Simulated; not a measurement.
# How long does HSE06 take for Al47SbO71?

The system is a supercell of composition Al47SbO71 with a charge of −1 per cell. A run at the HSE06 level (119 atoms, 1×1×1 shifted k mesh) took 1.9 min, on one NVIDIA H100 GPU and 4 threads of an AMD EPYC 7R13 (Zen 3). Every run below took under five minutes.

Cell: 119 atoms, edges of 9.548, 9.548 and 13.014 Å, angles of 90°, 90° and 120°, 8.63 Å³ per atom. Single point with forces, populations, fields on a grid and analysis of states, computed with an electronic-structure code. Settings: plane waves to 420 eV with PAW; a 1×1×1 shifted k mesh; spin-polarised; symmetry off. HSE06 took 1.9 min on one NVIDIA H100 GPU and 4 threads of an AMD EPYC 7R13 (Zen 3). Result: gap 1.80 eV, largest force 0.351 eV/Å, net moment 1.00 μB.

Starting cell: 119 atoms, edges of 9.548, 9.548 and 13.014 Å, angles of 90°, 90° and 120°, 8.63 Å³ per atom. Its atoms' positions may differ from those above. Relaxation of the atoms, run with an electronic-structure code. Further output: populations and fields on a grid. Settings: plane waves to 420 eV with PAW; a 1×1×1 shifted k mesh; spin-polarised; symmetry off. PBEsol took 58 s on one NVIDIA H100 GPU and 4 threads of an AMD EPYC 7R13 (Zen 3). Result: gap 0.65 eV, net moment 1.00 μB.

The HSE06 run was launched with `dft run in.yaml --threads 4 --pin off --max-ram 61750MiB --runs-dir r --events-out ev --progress --plain --backend cuda --devices 0, --max-vram 37GiB`.

Times are wall-clock times, each measured once on a host shared with other jobs, which makes it rough. Other jobs may have used the GPU too. The program was a development build of December 2026, and later builds may differ in speed. With spin, its times can include a search for a lower state. Gaps lie between the cell's highest filled and lowest empty level on the k mesh. The 1×1×1 mesh is coarse, and a denser one would cost more. Results belong to these settings; their convergence is not shown here.
